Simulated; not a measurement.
# What r²SCAN and HSE06 cost for Si64C63N

The system is a supercell of composition Si64C63N with a charge of −1 per cell. A run at the HSE06 level (128 atoms, 1×1×1 shifted k mesh) finished in 28 s, on one NVIDIA GB200 GPU and 8 threads of an Arm Neoverse V2. Every run below took under a minute.

Cell: 128 atoms, edges of 12.323 Å, angles of 60°, 10.34 Å³ per atom. Single points with forces, populations and analysis of states, computed with an electronic-structure code. Settings: a 1×1×1 shifted k mesh; no spin polarisation; symmetry off. Hardware for each run: one NVIDIA GB200 GPU and 8 threads of an Arm Neoverse V2.

| Method | Basis | Gap (eV) | Largest force (eV/Å) | Wall time |
| --- | --- | --- | --- | --- |
| r²SCAN | PAW, 500 eV | 0.17 | 0.057 | 5.3 s |
| HSE06 | PAW, 420 eV | 0.34 | 0.037 | 28 s |

No ratio is drawn from the two times, since the runs differ in settings. At one k point in this cell, the results of HSE06 may be off.

The HSE06 run was launched with `dft run in.yaml --threads 8 --pin off --max-ram 118750MiB --runs-dir r --events-out ev --progress --plain --backend cuda --devices 0, --max-vram 170GiB`.

Times are wall-clock times, each measured once on a shared host, where other jobs can slow it. Other jobs may have used the GPU too. The program was a development build of December 2026, and later builds may differ in speed. Gaps lie between the cell's highest filled and lowest empty level on the k mesh. Results belong to these settings; their convergence is not shown here.
